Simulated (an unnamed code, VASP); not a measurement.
SrZn2As2 at 2 levels of theory: results, times and hardware

The system is a crystal of composition SrZn2As2 with a charge of +0.1 per cell. A run at the r²SCAN level (5 atoms, 9×9×6 k mesh) finished in 68 s in the unnamed code, on 2 threads of an Arm Neoverse N1.

Cell: 5 atoms, space group P-3m1, edges of 4.216, 4.216 and 7.271 Å, angles of 90°, 90° and 120°, 22.38 Å³ per atom. Single point with forces, stress, Bader charges and fields on a grid, computed with the unnamed code. Settings: plane waves to 500 eV with PAW; a 9×9×6 k mesh; no spin polarisation. r²SCAN took 68 s on 2 threads of an Arm Neoverse N1. Result: no gap, largest force 0.052 eV/Å.

The cell is the same as above. Single point with forces, stress and field gradients, computed with VASP 6.6.1. Settings: plane waves to 520 eV with PAW (As, Sr_sv, Zn); a 6×6×2 k mesh; no spin polarisation; PBE. Result: no gap, largest force 0.117 eV/Å.

The r²SCAN run was launched with:
    dft run input.yaml --threads 2 --pin off --max-ram 4096MiB --backend cpu --events-out ev --progress --plain --runs-dir out

Each time is the wall time of a single run on a shared host, where other jobs can slow it. The unnamed code was a development build of December 2026, and later builds may differ in speed. The results hold for the settings shown, and need not be converged.
